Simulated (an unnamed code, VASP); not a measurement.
# Zn3Se3 at 3 levels of theory: results, times and hardware

The system is an interface cell of composition Zn3Se3.

Cell: 6 atoms, edges of 3.983, 3.983 and 9.757 Å, angles of 90°, 90° and 120°. Single points with forces and stress, computed with VASP 6.6.1. Settings: no spin polarisation. Each run used 1 MPI rank on an Intel Xeon Platinum 8481C (Sapphire Rapids).

| Method | Basis | k mesh | Gap (eV) | Largest force (eV/Å) | Wall time |
| --- | --- | --- | --- | --- | --- |
| PBEsol | PAW (Se, Zn), 400 eV | 6×6×3 | 1.24 | 0.001 | 60 s |
| r²SCAN | PAW (Se, Zn), 440 eV | 4×4×2 | 1.94 | 0.011 | 2.0 min |

No ratio is drawn from the two times, since the runs differ in settings. The time of r²SCAN includes a first step with PBE, which took 29 s.

The cell is the same as above. Single point with forces, populations and analysis of states, run with the unnamed code. Settings: plane waves to 420 eV with fully relativistic PAW; a 4×4×2 k mesh; noncollinear spin; HSE06+SOC on one NVIDIA H100 GPU and 2 threads of an AMD EPYC 7R13 (Zen 3). Result: gap 2.36 eV, largest force 0.011 eV/Å.

The HSE06+SOC run was launched with `dft run in.yaml --threads 2 --pin off --max-ram 30400MiB --runs-dir r --events-out ev --progress --plain --backend cuda --devices 0, --max-vram 18GiB`.

Each time is the wall time of a single run on a host shared with other jobs, which makes it rough. Other jobs may have used the GPU too. Gaps lie between the cell's highest filled and lowest empty level on the k mesh. Results belong to these settings; their convergence is not shown here.
